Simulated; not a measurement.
# MgGeP2 at 5 levels of theory: results, times and hardware

The system is a crystal of composition MgGeP2. A run at the HSE06 level (8 atoms, 4×2×4 k mesh) needed 39 s, on one NVIDIA H100 GPU and 2 threads of an AMD EPYC 7R13 (Zen 3).

Cell: 8 atoms, space group Pmn2_1, edges of 3.935, 8.110 and 5.589 Å, angles of 90°, 22.29 Å³ per atom. Single points with forces, stress and bands on a path, computed with an electronic-structure code. Settings: no spin polarisation.

| Method | Basis | k mesh | Gap (eV) | Pressure (GPa) | Largest force (eV/Å) | Wall time | Hardware | Notes |
| --- | --- | --- | --- | --- | --- | --- | --- | --- |
| PBE | PAW, 420 eV | 6×4×6 | 0.22 | 1.7 | 0.224 | 34 s | 2 threads, AMD EPYC 7R13 (Zen 3) |  |
| r²SCAN | PAW, 500 eV | 6×4×6 | 0.42 | 0.0 | 0.005 | 37 s | 2 threads, AMD EPYC 7R13 (Zen 3) | also fields on a grid |
| HSE06 | PAW, 420 eV | 4×2×4 | 0.88 | 0.0 | 0.081 | 39 s | 1 × NVIDIA H100 + 2 threads, AMD EPYC 7R13 (Zen 3) |  |
| PBE0 | PAW, 420 eV | 4×2×4 | 1.56 | −0.2 | 0.099 | 50 s | 1 × NVIDIA H100 + 2 threads, AMD EPYC 7R13 (Zen 3) |  |

No ratio to PBE is drawn for r²SCAN, HSE06 or PBE0, since the runs differ in hardware or settings.

Starting cell: 8 atoms, space group Pmn2_1, edges of 3.925, 8.106 and 5.572 Å, angles of 90°, 22.16 Å³ per atom. Relaxation of cell and atoms, computed with an electronic-structure code. Further output: fields on a grid. Settings: plane waves to 500 eV with PAW; a 6×4×4 k mesh; no spin polarisation. r²SCAN+rVV10 took 71 s on 4 threads of an Arm Neoverse V1. Result: relaxed volume 22.11 Å³/atom, gap 0.38 eV.

The r²SCAN+rVV10 run was launched with `dft run input.yaml --threads 4 --pin off --max-ram 4608MiB --backend cpu --events-out ev --progress --plain --runs-dir out`.

Times are wall-clock times, each measured once on a host shared with other jobs, which makes it rough. Other jobs may have used the GPU too. The program was a development build of December 2026, and later builds may differ in speed. Gaps are read on the k mesh, which can miss the band edges. The results hold for the settings shown, and need not be converged.
